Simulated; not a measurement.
# BNH at 16 levels of theory: results, times and hardware

BNH has 3 atoms, and is taken here as neutral and with spin multiplicity 6, which need not be its ground state. A run at the CCSDT(Q)/cc-pVTZ level (74 basis functions) took 3.8 s, on one NVIDIA H100 GPU and 2 threads of an AMD EPYC 7R13 (Zen 3). Every run below took under five minutes.

Neighbour distances: B–N 1.50 Å, B–H 1.21 Å. Single points, computed with an electronic-structure code.

| Method | Basis | Energy (hartree) | Correlation energy (hartree) | Dipole (D) | Wall time | Hardware | Notes |
| --- | --- | --- | --- | --- | --- | --- | --- |
| BLYP | 6-31G (20 functions) | −79.72889 | – | – | 0.36 s | 1 thread, Arm Neoverse V1 | unrestricted |
| PBE | 6-31G (20 functions) | −79.65050 | – | – | 0.39 s | 1 thread, Arm Neoverse V1 | unrestricted |
| r²SCAN | 6-31G (20 functions) | −79.72714 | – | 2.26 | 1.1 s | 1 thread, Arm Neoverse V1 | unrestricted; also forces |
| HF | 6-31G (20 functions) | −79.38929 | – | – | 0.21 s | 1 thread, Arm Neoverse V1 | unrestricted |
| B3LYP | 6-31G (20 functions) | −79.75966 | – | – | 0.42 s | 1 thread, Arm Neoverse V1 | unrestricted |
| PBE0 | 6-31G (20 functions) | −79.66423 | – | 2.31 | 0.48 s | 1 thread, Arm Neoverse V1 | unrestricted; also forces |
| ωB97M-V | 6-31G (20 functions) | −79.71445 | – | 2.39 | 2.0 s | 1 thread, Arm Neoverse V1 | unrestricted; also forces |
| B2PLYP | 6-31G (20 functions) | −79.65272 | – | – | 0.45 s | 1 thread, Arm Neoverse V1 | 2 frozen orbitals; unrestricted |
| MP2 | 6-31G (20 functions) | −79.44858 | −0.05928 | – | 0.12 s | 1 thread, Arm Neoverse V1 | 2 frozen orbitals; unrestricted |
| RPA@PBE | 6-31G (20 functions) | −79.54465 | −0.18166 | – | 0.45 s | 1 thread, Arm Neoverse V1 | 2 frozen orbitals; unrestricted |
| FIC-NEVPT4(SD)(9,8) | 6-31G (20 functions) | −79.50113 | – | – | 0.99 s | 1 thread, Arm Neoverse V1 | frozen core; restricted open-shell; scalar-relativistic |
| CCSD(T) | 6-31G (20 functions) | −79.47174 | −0.08245 | – | 0.48 s | 1 thread, Arm Neoverse V1 | 2 frozen orbitals; unrestricted; also forces |
| CCSD(T) | def2-QZVPP (144 functions) | −79.64984 | −0.21024 | – | 6.5 s | 4 threads, Arm Neoverse V1 | 2 frozen orbitals; unrestricted |
| CCSDT | def2-mTZVP (41 functions) | −79.59334 | −0.16100 | – | 73 s | 1 thread, Arm Neoverse V1 | 2 frozen orbitals; unrestricted; also forces |
| CCSDT(Q) | 6-31G (20 functions) | −79.47236 | −0.08306 | – | 1.9 s | 1 thread, Arm Neoverse V1 | 2 frozen orbitals; unrestricted |
| CCSDT(Q) | cc-pVTZ (74 functions) | −79.63464 | −0.20117 | – | 3.8 s | 1 × NVIDIA H100 + 2 threads, AMD EPYC 7R13 (Zen 3) | 2 frozen orbitals; unrestricted |
| CCSDTQ | 6-31G (20 functions) | −79.47237 | −0.08308 | – | 22 s | 1 thread, Arm Neoverse V1 | 2 frozen orbitals; unrestricted |
| full CI | 6-31G (20 functions) | −79.47228 | – | – | 22 s | 1 thread, Arm Neoverse V1 | 2 frozen orbitals; restricted open-shell |

No ratio to PBE/6-31G is drawn for the higher levels, because of different hardware or settings or searches for a lower state. CCSDTQ/6-31G lies 0.63 millihartree below CCSD(T)/6-31G. The T1 diagnostic reaches 0.052, so coupled cluster is less dependable here than usual.

The CCSDT(Q)/cc-pVTZ run was launched with `dft run in.yaml --threads 2 --pin off --events-out ev --progress --plain --max-ram 16896MiB --backend cuda --devices 0, --max-vram 18GiB`.

Each time is the wall time of a single run on a host shared with other jobs, which makes it rough. Other jobs may have used the GPU too. The times of the program are those of a development build of December 2026. Unless noted, its times include a search for a lower state from other starts. Results belong to these settings; their convergence is not shown here.
